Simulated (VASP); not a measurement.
What LDA and r²SCAN cost for SrCuGe

The system is a crystal of composition SrCuGe. A relaxation of cell and atoms at the r²SCAN level (3 atoms, 12×12×10 k mesh) needed 49 min in VASP, with 1 MPI rank on an Intel Xeon.

Starting cell: 3 atoms, space group P-6m2, edges of 4.238, 4.238 and 4.595 Å, angles of 90°, 90° and 120°, 23.83 Å³ per atom. Relaxations of cell and atoms, run with VASP 6.6.1. Settings: a 12×12×10 k mesh; no spin polarisation.

Method  Basis                          Relaxed volume (Å³/atom)  Gap (eV)  Wall time  Hardware
LDA     PAW (Cu, Ge_d, Sr_sv), 600 eV  21.88                     none      36 min     1 MPI rank, AMD EPYC (Zen 5)
r²SCAN  PAW (Cu, Ge_d, Sr_sv), 660 eV  23.36                     none      49 min     1 MPI rank, Intel Xeon

No cost ratio is given, since the runs differ in hardware and settings. The time of r²SCAN includes a first relaxation with PBE, which took 9.6 min.

Each step of the r²SCAN run was launched with:
    mpirun -np 1 vasp_std > vasp.out

Each time is the wall time of a single run on a shared host, where other jobs can slow it. Results belong to these settings; their convergence is not shown here.
